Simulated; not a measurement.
# C3H3LiMg at 2 levels of theory: results, times and hardware

C3H3LiMg has 8 atoms, and is taken here as neutral and with spin multiplicity 1. A run at the r²SCAN-D4/def2-SVP level (84 basis functions) needed 1.6 s, on 2 threads of an Arm Neoverse V1. Every run below took under ten seconds.

Neighbour distances include: Mg–C 2.30 to 2.59 Å, Li–Mg 2.47 Å, C–C 1.25 to 1.36 Å, Li–C 2.15 Å. Single points, computed with an electronic-structure code. Each run used 2 threads of an Arm Neoverse V1.
- r²SCAN-D4 (def2-SVP, 84 functions; no search from other starts): 1.6 s; energy −323.37576 hartree
- HF (STO-3G, 32 functions): 0.12 s; energy −318.32920 hartree

No ratio is drawn from the two times, since the runs differ in settings.

The r²SCAN-D4/def2-SVP run was launched with `dft run input.yaml --threads 2 --pin off --max-ram 4350MiB --events-out events.jsonl --progress --plain --runs-dir runs`.

Times are wall-clock times, each measured once on a host shared with other jobs, which makes it rough. The times of the program are those of a development build of December 2026. Unless noted, its times include a search for a lower state from other starts. The results hold for the settings shown, and need not be converged.
